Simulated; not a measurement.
# Timings for TaIn15O24: PBE, HSE06 and more

The system is a supercell of composition TaIn15O24 with a charge of +1 per cell. A run at the HSE06 level (40 atoms, 1×1×1 shifted k mesh) took 3.1 min, on 8 threads of an Arm Neoverse V1, building on an earlier run. Every run below took under five minutes.

Cell: 40 atoms, edges of 8.910 Å, angles of 109.5°, 13.61 Å³ per atom. Single points with forces, run with an electronic-structure code. Settings: a 1×1×1 shifted k mesh; spin-polarised; total moment held. Each one ran with 8 threads of an Arm Neoverse V1.

| Method | Basis | Gap (eV) | Largest force (eV/Å) | Net moment (μB) | Wall time | Notes |
| --- | --- | --- | --- | --- | --- | --- |
| PBE | PAW (an earlier set), 550 eV | 0.18 | 0.026 | 1.00 | 16 s |  |
| r²SCAN | PAW (an earlier set), 500 eV | 0.31 | 0.221 | 1.00 | 31 s |  |
| HSE06 | PAW (an earlier set), 420 eV | 0.74 | 0.333 | 1.00 | 3.1 min | started from an earlier run; also populations, field gradients and analysis of states |

No ratio to PBE is drawn for r²SCAN or HSE06, since the runs differ in settings. At one k point in this cell, the results of HSE06 may be off.

The HSE06 run was launched with `dft run input.yaml --threads 8 --pin off --max-ram 18841MiB --backend cpu --events-out ev --progress --plain --runs-dir out`.

Times are wall-clock times, each measured once on a shared host, where other jobs can slow it. The program was a development build of December 2026, and later builds may differ in speed. With spin, its times can include a search for a lower state. Gaps lie between the cell's highest filled and lowest empty level on the k mesh. The 1×1×1 mesh is coarse, and a denser one would cost more. The results hold for the settings shown, and need not be converged.
